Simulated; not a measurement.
# Cu2Br: results and run times by method

Cu2Br has 3 atoms, and is taken here with a charge of +1 and with spin multiplicity 3, which need not be its ground state. A run at the RPA@PBE/def2-TZVP level (138 basis functions) took 15 s, on 4 threads of an Arm Neoverse V2, building on an earlier run. Every run below took under a minute.

Neighbour distances: Cu–Br 2.29 to 2.45 Å. Single points, run with an electronic-structure code. Settings: unrestricted; no search from other starts. Each one ran with 4 threads of an Arm Neoverse V2.

| Method | Basis | Energy (hartree) | Correlation energy (hartree) | Wall time | Notes |
| --- | --- | --- | --- | --- | --- |
| BLYP-D4 | def2-TZVP (138 functions) | −5855.14700 | – | 12 s | started from an earlier run |
| PBE-D4 | def2-TZVP (138 functions) | −5854.04266 | – | 12 s | started from an earlier run |
| r²SCAN-D4 | def2-TZVP (138 functions) | −5854.86558 | – | 28 s | started from an earlier run |
| HF | STO-3G (54 functions) | −5785.50827 | – | 4.9 s |  |
| CAM-B3LYP-D4 | def2-TZVP (138 functions) | −5855.23328 | – | 9.0 s | started from an earlier run |
| PBE0-D4 | def2-TZVP (138 functions) | −5854.12332 | – | 7.5 s | started from an earlier run |
| r²SCAN0-D4 | def2-TZVP (138 functions) | −5854.76866 | – | 13 s | started from an earlier run |
| PBE-QIDH | def2-TZVP (138 functions) | −5853.24314 | – | 9.0 s | 27 frozen orbitals; started from an earlier run |
| RPA@PBE | def2-TZVP (138 functions) | −5851.35441 | −1.49089 | 15 s | 27 frozen orbitals; started from an earlier run |

No ratio to PBE-D4/def2-TZVP is drawn for the higher levels, because of a start from an earlier run. ⟨S²⟩ of the unrestricted determinant reaches 4.16, against 2.00 for a pure spin state.

The RPA@PBE/def2-TZVP run was launched with `dft run in.yaml --threads 4 --pin off --events-out ev --progress --plain --max-ram 3916MiB`.

Each time is the wall time of a single run on a host shared with other jobs, which makes it rough. The times of the program are those of a development build of December 2026. The results hold for the settings shown, and need not be converged.
